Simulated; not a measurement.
# What PBE and HSE06 cost for SrSn7O15

The system is a supercell of composition SrSn7O15 with a charge of −1 per cell. A run at the HSE06 level (23 atoms, 1×1×1 shifted k mesh) finished in 26 s, on 8 threads of an Intel Xeon Platinum 8559C (Emerald Rapids), building on an earlier run.

Cell: 23 atoms, edges of 6.827, 6.827 and 6.476 Å, angles of 90°, 13.12 Å³ per atom. Single points with forces, run with an electronic-structure code. Settings: a 1×1×1 shifted k mesh; spin-polarised; total moment held. Hardware for each run: 8 threads of an Intel Xeon Platinum 8559C (Emerald Rapids).
- PBE (plane waves to 550 eV with PAW (an earlier set)): 4.1 s; gap 0.62 eV, largest force 0.016 eV/Å, net moment 1.00 μB
- r²SCAN (plane waves to 500 eV with PAW (an earlier set)): 5.6 s; gap 1.03 eV, largest force 0.358 eV/Å, net moment 1.00 μB
- HSE06 (plane waves to 420 eV with PAW (an earlier set); started from an earlier run; also populations, field gradients and analysis of states): 26 s; gap 1.72 eV, largest force 0.624 eV/Å, net moment 1.00 μB

No ratio to PBE is drawn for r²SCAN or HSE06, since the runs differ in settings. At one k point in this cell, the results of HSE06 may be off.

The HSE06 run was launched with `dft run input.yaml --threads 8 --pin off --max-ram 19783MiB --backend cpu --events-out ev --progress --plain --runs-dir out`.

Times are wall-clock times, each measured once on a host shared with other jobs, which makes it rough. The times of the program are those of a development build of December 2026. With spin, its times can include a search for a lower state. Gaps lie between the cell's highest filled and lowest empty level on the k mesh. The 1×1×1 mesh is coarse, and a denser one would cost more. Results belong to these settings; their convergence is not shown here.
